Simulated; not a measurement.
# What PBE and CCSD(T) cost for AlNH

AlNH has 3 atoms, and is taken here with a charge of +1 and with spin multiplicity 3, which need not be its ground state. A run at the CCSD(T)/def2-QZVPP level (157 basis functions) took 17 s, on one NVIDIA H100 GPU and 2 threads of an AMD EPYC 7R13 (Zen 3). Every run below took under a minute.

Neighbour distances: Al–N 1.73 Å, Al–H 1.58 Å. Single points, computed with an electronic-structure code.

| Method | Basis | Energy (hartree) | Correlation energy (hartree) | Wall time | Hardware | Notes |
| --- | --- | --- | --- | --- | --- | --- |
| PBE | cc-pVDZ (37 functions) | −297.12094 | – | 1.6 s | 1 thread, AMD EPYC 7R13 (Zen 3) | unrestricted |
| r²SCAN | cc-pVDZ (37 functions) | −297.26925 | – | 2.6 s | 1 thread, AMD EPYC 7R13 (Zen 3) | unrestricted |
| HF | cc-pVDZ (37 functions) | −296.58329 | – | 0.49 s | 1 thread, AMD EPYC 7R13 (Zen 3) | unrestricted |
| B3LYP | cc-pVDZ (37 functions) | −297.35024 | – | 1.4 s | 1 thread, AMD EPYC 7R13 (Zen 3) | unrestricted |
| PBE0 | cc-pVDZ (37 functions) | −297.14995 | – | 1.5 s | 1 thread, AMD EPYC 7R13 (Zen 3) | unrestricted |
| ωB97M-V | cc-pVDZ (37 functions) | −297.29891 | – | 5.5 s | 1 thread, AMD EPYC 7R13 (Zen 3) | unrestricted |
| B2PLYP | cc-pVDZ (37 functions) | −297.16290 | – | 1.8 s | 1 thread, AMD EPYC 7R13 (Zen 3) | 6 frozen orbitals; unrestricted |
| RPA@PBE | cc-pVDZ (37 functions) | −296.84715 | −0.28171 | 2.3 s | 1 thread, AMD EPYC 7R13 (Zen 3) | 6 frozen orbitals; unrestricted |
| MRCISD+Q(4,4) | 6-31G (24 functions) | −296.62587 | – | 1.7 s | 1 thread, Intel Xeon Platinum 8175M (Skylake) | restricted open-shell |
| CCSD(T) | cc-pVDZ (37 functions) | −296.75113 | −0.16784 | 1.8 s | 1 thread, AMD EPYC 7R13 (Zen 3) | 6 frozen orbitals; unrestricted |
| CCSD(T) | def2-QZVPP (157 functions) | −296.83941 | −0.21894 | 17 s | 1 × NVIDIA H100 + 2 threads, AMD EPYC 7R13 (Zen 3) | 6 frozen orbitals; unrestricted |
| CCSDT(Q) | cc-pVDZ (37 functions) | −296.75229 | −0.16900 | 6.0 s | 1 thread, AMD EPYC 7R13 (Zen 3) | 6 frozen orbitals; unrestricted |
| CCSDTQ | cc-pVDZ (37 functions) | −296.75230 | −0.16901 | 40 s | 1 × NVIDIA H100 + 2 threads, AMD EPYC 7R13 (Zen 3) | 6 frozen orbitals; unrestricted |
| full CI | 6-31G (24 functions) | −296.62196 | – | 16 s | 1 thread, Intel Xeon Platinum 8175M (Skylake) | 6 frozen orbitals; restricted open-shell |

No ratio to PBE/cc-pVDZ is drawn for the higher levels, because of different hardware or settings or searches for a lower state. CCSDTQ/cc-pVDZ lies 1.17 millihartree below CCSD(T)/cc-pVDZ.

Another geometry was used too. Neighbour distances: Al–N 1.92 Å, Al–H 1.61 Å. Single points, computed with an electronic-structure code. Settings: 6-31G (24 functions); unrestricted. Each run used 1 thread of an Arm Neoverse V2.

| Method | Energy (hartree) | Correlation energy (hartree) | Wall time | Notes |
| --- | --- | --- | --- | --- |
| PBE | −297.06976 | – | 1.1 s |  |
| MP2 | −296.59237 | −0.06169 | 0.42 s | no frozen orbitals; also forces |

No ratio is drawn from the two times, since the runs differ in settings. ⟨S²⟩ of the unrestricted determinant reaches 2.72, against 2.00 for a pure spin state.

The CCSD(T)/def2-QZVPP run was launched with `dft run in.yaml --threads 2 --pin off --events-out ev --progress --plain --max-ram 24576MiB --backend cuda --devices 0, --max-vram 18GiB`.

Times are wall-clock times, each measured once on a host shared with other jobs, which makes it rough. Other jobs may have used the GPU too. The times of the program are those of a development build of December 2026. Unless noted, its times include a search for a lower state from other starts. The results hold for the settings shown, and need not be converged.
